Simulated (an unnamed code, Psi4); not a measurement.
# C2F6O at 14 levels of theory: results, times and hardware

C2F6O has 9 atoms, and is taken here with a charge of +1 and with spin multiplicity 2. A run at the CCSD(T)/def2-SVP level (126 basis functions) finished in 79 s in the unnamed code, on 8 threads of an Arm Neoverse V2.

Neighbour distances: C–F 1.28 to 1.29 Å, C–O 1.57 Å. Single points, computed with the unnamed code. Settings: def2-SVP (126 functions); unrestricted. Hardware for each run: 8 threads of an Arm Neoverse V2.

| Method | Energy (hartree) | Correlation energy (hartree) | Wall time | Notes |
| --- | --- | --- | --- | --- |
| BLYP | −749.40974 | – | 2.8 s |  |
| PBE | −748.77566 | – | 2.4 s |  |
| r²SCAN | −749.15749 | – | 3.3 s |  |
| HF | −746.21561 | – | 1.6 s |  |
| B3LYP | −749.46079 | – | 1.9 s |  |
| PBE0-D4 | −748.75727 | – | 2.1 s |  |
| ωB97M-V | −749.29196 | – | 7.8 s |  |
| B2PLYP | −748.89195 | – | 3.6 s | 9 frozen orbitals |
| MP2 | −747.70797 | −1.49236 | 1.4 s | 9 frozen orbitals |
| RPA@PBE | −748.30645 | −2.22982 | 5.1 s | 9 frozen orbitals |
| CCSD(T) | −747.76836 | −1.55275 | 79 s | 9 frozen orbitals |

No ratio to PBE is drawn for the higher levels, because of different settings or searches for a lower state. MP2 gives 96 % of the correlation energy of CCSD(T).

Another geometry was used too. Neighbour distances: C–F 1.32 to 1.33 Å, C–O 1.37 Å. Single points, run with Psi4 1.11. Settings: def2-SVP (126 functions); unrestricted.

| Method | Energy (hartree) | Correlation energy (hartree) | Notes |
| --- | --- | --- | --- |
| revPBE | −749.22174 | – |  |
| r²SCAN | −749.12858 | – | also forces |
| HF | −746.15586 | – |  |
| ωB97M-V | −749.24967 | – |  |
| DSD-PBEP86 | −748.16650 | – | 9 frozen orbitals; density fitting for correlation |
| MP2 | −747.65501 | −1.49915 | 9 frozen orbitals |
| MP3 | −747.65781 | −1.50194 | 9 frozen orbitals |

The CCSD(T) run was launched with `dft run input.yaml --threads 8 --pin off --max-ram 17400MiB --events-out events.jsonl --progress --plain --runs-dir runs`.

Times are wall-clock times, each measured once on a host shared with other jobs, which makes it rough. The unnamed code was a development build of December 2026, and later builds may differ in speed. Unless noted, its times include a search for a lower state from other starts. Results belong to these settings; their convergence is not shown here.
